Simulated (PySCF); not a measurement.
# C4H6OS: results and run times by method

C4H6OS has 12 atoms, and is taken here with a charge of +1 and with spin multiplicity 2. A run at the r²SCAN/def2-SVP level (118 basis functions) needed 4.4 min in PySCF, on 1 thread of an Arm Neoverse V2. Every run below took under five minutes.

Neighbour distances: C–S 1.81 to 1.83 Å, C–O 1.20 Å, C–C 1.51 to 1.52 Å, C–H 1.09 Å. Single points, computed with PySCF 2.14.0. Settings: def2-SVP (118 functions); unrestricted. Each run used 1 thread of an Arm Neoverse V2.
- PBE: 2.5 min; energy −628.38678 hartree
- revPBE: 2.5 min; energy −628.70416 hartree
- TPSS: 4.4 min; energy −628.90208 hartree
- r²SCAN: 4.4 min; energy −628.67484 hartree

With matching settings and hardware, r²SCAN took about 1.8 times as long as PBE.

The r²SCAN run was launched with `OMP_NUM_THREADS=1 python run.py`.

Each time is the wall time of a single run on a host shared with other jobs, which makes it rough. The results hold for the settings shown, and need not be converged.
